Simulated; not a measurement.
# What PBE and PBE0 cost for Li10

Li10 has 10 atoms, and is taken here as neutral and with spin multiplicity 1. A run at the PBE0/def2-TZVPD level (170 basis functions) took 2.9 s, on 4 threads of an Arm Neoverse V1, building on an earlier run. Every run below took under ten seconds.

Neighbour distances: Li–Li 2.87 to 3.16 Å. Single points, computed with an electronic-structure code. Settings: def2-TZVPD (170 functions); no search from other starts; started from an earlier run. Each one ran with 4 threads of an Arm Neoverse V1.
- PBE: 2.4 s; energy −74.96266 hartree, HOMO–LUMO gap 0.15 eV
- r²SCAN: 4.8 s; energy −75.12235 hartree, HOMO–LUMO gap 0.25 eV
- PBE0: 2.9 s; energy −74.99577 hartree, HOMO–LUMO gap 0.94 eV

No ratio to PBE is drawn for r²SCAN or PBE0, because of a start from an earlier run.

The PBE0 run was launched with `dft run in.yaml --threads 4 --pin off --events-out ev --progress --plain --max-ram 3916MiB`.

Times are wall-clock times, each measured once on a host shared with other jobs, which makes it rough. The program was a development build of December 2026, and later builds may differ in speed. Results belong to these settings; their convergence is not shown here.
